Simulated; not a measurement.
# The cost of calculations on GaH3O2Cl

GaH3O2Cl has 7 atoms, and is taken here as neutral and with spin multiplicity 2. A geometry optimisation at the BHLYP/def2-mTZVP level (115 basis functions) needed 26 s, on 4 threads of an Arm Neoverse V2. Every run below took under a minute.

Neighbour distances at the start: Ga–O 1.78 Å, Cl–H 1.34 Å, O–H 0.95 to 0.96 Å. No bond of normal length joins GaH2O2 and HCl, which come within 2.77 Å. Geometry optimisation, run with an electronic-structure code. Settings: def2-mTZVP (115 functions); unrestricted. BHLYP took 26 s on 4 threads of an Arm Neoverse V2. Result: energy −2537.28900 hartree, dipole 1.10 D.

Neighbour distances at the start: Ga–O 1.83 Å, Cl–H 1.34 Å, O–H 0.98 Å. No bond of normal length joins GaH2O2 and HCl, which come within 3.26 Å. Geometry optimisation, run with an electronic-structure code. Settings: def2-SVP (93 functions); unrestricted. PBE took 28 s on 4 threads of an Arm Neoverse V2. Result: energy −2536.22318 hartree, dipole 2.93 D.

The BHLYP/def2-mTZVP run was launched with `dft run input.yaml --threads 4 --pin off --max-ram 5120MiB --backend cpu --events-out ev --progress --plain --runs-dir out`.

Times are wall-clock times, each measured once on a host shared with other jobs, which makes it rough. The times of the program are those of a development build of December 2026. Unless noted, its times include a search for a lower state from other starts. Results belong to these settings; their convergence is not shown here.
